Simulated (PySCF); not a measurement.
# Timings for C7H10O2: PBE0 and B3LYP

C7H10O2 (SMILES COC(=O)CC1=C(C)C1) has 19 atoms, and is taken here as neutral and with spin multiplicity 1. A TDDFT calculation at the B3LYP/def2-SVPD level (266 basis functions) finished in 3.4 min in PySCF, on 1 thread of an Intel Xeon at 2.5 GHz. Every run below took under five minutes.

Neighbour distances: C–O 1.20 to 1.42 Å, C–C 1.30 to 1.51 Å, C–H 1.10 to 1.11 Å. TDDFT calculation with polarisability, computed with PySCF 2.14.0 (with in-house routines). Settings: def2-SVPD (266 functions); density fitting; continuum solvent, dimethylsulfoxide. B3LYP (6 singlets) took 3.4 min on 1 thread of an Intel Xeon at 2.5 GHz. Result: lowest singlet excitation 5.35 eV, HOMO–LUMO gap 6.21 eV.

The geometry is the same as above. NMR calculation with field gradients, run with PySCF 2.14.0 (with in-house routines). Settings: pcSseg-1 (203 functions); density fitting; continuum solvent, dimethylsulfoxide. PBE0 took 2.3 min on 1 thread of an Intel Xeon at 2.5 GHz. Result: mean C shielding 110.4 ppm, mean H shielding 28.47 ppm, HOMO–LUMO gap 6.87 eV.

Times are wall-clock times, each measured once on a shared host, where other jobs can slow it. Results belong to these settings; their convergence is not shown here.
